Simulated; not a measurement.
# The cost of calculations on CH2BIn

CH2BIn (SMILES B=[C-][InH+]) has 5 atoms, and is taken here as neutral and with spin multiplicity 1. A run at the r²SCAN-D4/def2-SVP level (64 basis functions) took 0.82 s, on 1 thread of an Intel Xeon 6975P-C (Granite Rapids). Every run below took under ten seconds.

Neighbour distances: In–C 2.09 Å, B–C 1.35 Å, In–H 1.89 Å, B–H 1.15 Å. Single points, run with an electronic-structure code. Each run used 1 thread of an Intel Xeon 6975P-C (Granite Rapids).
- r²SCAN-D4 (def2-SVP, 64 functions; no search from other starts; core potential): 0.82 s; energy −254.12180 hartree, HOMO–LUMO gap 2.67 eV
- HF (STO-3G, 39 functions): 0.28 s; energy −5745.60362 hartree

No ratio is drawn from the two times, since the runs differ in settings.

The r²SCAN-D4/def2-SVP run was launched with `dft run input.yaml --threads 1 --pin off --max-ram 2610MiB --events-out events.jsonl --progress --plain --runs-dir runs`.

Times are wall-clock times, each measured once on a host shared with other jobs, which makes it rough. The times of the program are those of a development build of December 2026. Unless noted, its times include a search for a lower state from other starts. The results hold for the settings shown, and need not be converged.
